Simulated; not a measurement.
C3HO at 2 levels of theory: results, times and hardware

C3HO (SMILES [C+]#CC=O) has 5 atoms, and is taken here with a charge of +1 and with spin multiplicity 1. A run at the r²SCAN-D4/def2-SVP level (61 basis functions) needed 3.3 s, on 2 threads of an Intel Xeon at 2.5 GHz (Skylake/Cascade Lake). Every run below took under ten seconds.

Neighbour distances: C–O 1.15 Å, C–C 1.19 to 1.49 Å, C–H 1.13 Å. Single points, computed with an electronic-structure code. Each run used 2 threads of an Intel Xeon at 2.5 GHz (Skylake/Cascade Lake).

Method     Basis                    Energy (hartree)  Wall time  Notes
r²SCAN-D4  def2-SVP (61 functions)  −189.22679        3.3 s      no search from other starts
HF         STO-3G (21 functions)    −185.95875        1.1 s

No cost ratio is given, since the runs differ in settings.

The r²SCAN-D4/def2-SVP run was launched with:
    dft run input.yaml --threads 2 --pin off --max-ram 4350MiB --events-out events.jsonl --progress --plain --runs-dir runs

Times are wall-clock times, each measured once on a shared host, where other jobs can slow it. The program was a development build of December 2026, and later builds may differ in speed. Unless noted, its times include a search for a lower state from other starts. The results hold for the settings shown, and need not be converged.
